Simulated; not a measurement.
# C13H28O4Se: results and run times by method

C13H28O4Se (SMILES COCCOCCOCCOCCCCCC[SeH]) has 46 atoms, and is taken here as neutral and with spin multiplicity 3, which need not be its ground state. A run at the PBE0-D4/def2-TZVP level (743 basis functions) took 8.5 s, on one NVIDIA H100 GPU and 2 threads of an AMD EPYC 7R13 (Zen 3). Every run below took under ten seconds.

Neighbour distances include: C–Se 1.98 Å, C–O 1.41 to 1.43 Å, C–C 1.53 Å, Se–H 1.49 Å. Single points, computed with an electronic-structure code. Settings: def2-TZVP (743 functions); unrestricted; no search from other starts; density fitting. Each one ran with one NVIDIA H100 GPU and 2 threads of an AMD EPYC 7R13 (Zen 3).

| Method | Energy (hartree) | Wall time | Notes |
| --- | --- | --- | --- |
| PBE-D4 | −3213.42338 | 9.0 s | started from an earlier run |
| PBE0-D4 | −3213.57207 | 8.5 s |  |

No cost ratio is given, since the runs differ in settings.

The PBE0-D4 run was launched with `dft run in.yaml --threads 2 --pin off --events-out ev --progress --plain --max-ram 22528MiB --backend cuda --devices 0, --max-vram 18GiB`.

Times are wall-clock times, each measured once on a host shared with other jobs, which makes it rough. Other jobs may have used the GPU too. The times of the program are those of a development build of December 2026. Results belong to these settings; their convergence is not shown here.
